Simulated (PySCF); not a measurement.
# Timings for C10H17FO: PBE and PBE0

C10H17FO (SMILES COC1CC(F)C2(CCCC2)C1) has 29 atoms, and is taken here as neutral and with spin multiplicity 1. An NMR calculation at the PBE0/pcSseg-1 level (289 basis functions) needed 45 s in PySCF, on 2 threads of an AMD EPYC 7R13 (Zen 3). Every run below took under a minute.

Neighbour distances: C–F 1.38 Å, C–O 1.39 to 1.41 Å, C–C 1.52 to 1.55 Å, C–H 1.10 to 1.11 Å. NMR calculations, computed with PySCF 2.14.0 (with in-house routines). Settings: pcSseg-1 (289 functions); density fitting. Each one ran with 2 threads of an AMD EPYC 7R13 (Zen 3).

| Method | Mean C shielding (ppm) | Mean H shielding (ppm) | HOMO–LUMO gap (eV) | Wall time | Notes |
| --- | --- | --- | --- | --- | --- |
| PBE | 129.8 | 28.96 | 6.22 | 58 s |  |
| PBE0 | 136.4 | 29.12 | 8.63 | 45 s | also field gradients |

No ratio is drawn from the two times, since the runs differ in settings.

Times are wall-clock times, each measured once on a host shared with other jobs, which makes it rough. The results hold for the settings shown, and need not be converged.
